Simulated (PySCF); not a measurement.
# CH4BCl2O: results and run times by method

CH4BCl2O (SMILES CO[BH-](Cl)Cl) has 9 atoms, and is taken here with a charge of −1 and with spin multiplicity 1. An NMR calculation at the PBE0/pcSseg-1 level (119 basis functions) took 6.2 s in PySCF, on 1 thread of an Arm Neoverse V1. Every run below took under ten seconds.

Neighbour distances include: B–Cl 1.89 to 1.96 Å, C–O 1.38 Å, B–O 1.42 Å, C–H 1.10 to 1.11 Å. NMR calculation, computed with PySCF 2.14.0 (with in-house routines). Settings: pcSseg-1 (119 functions); density fitting. PBE0 took 6.2 s on 1 thread of an Arm Neoverse V1. Result: mean C shielding 130.5 ppm, mean H shielding 27.92 ppm, HOMO–LUMO gap 8.17 eV.

The geometry is the same as above. Single point, computed with PySCF 2.14.0 (with in-house routines). Settings: ma-def2-SVP (118 functions); density fitting. ωB97X-D3(BJ) took 3.5 s on 1 thread of an Arm Neoverse V1. Result: energy −1060.86778 hartree, HOMO–LUMO gap 10.13 eV.

Times are wall-clock times, each measured once on a host shared with other jobs, which makes it rough. The results hold for the settings shown, and need not be converged.
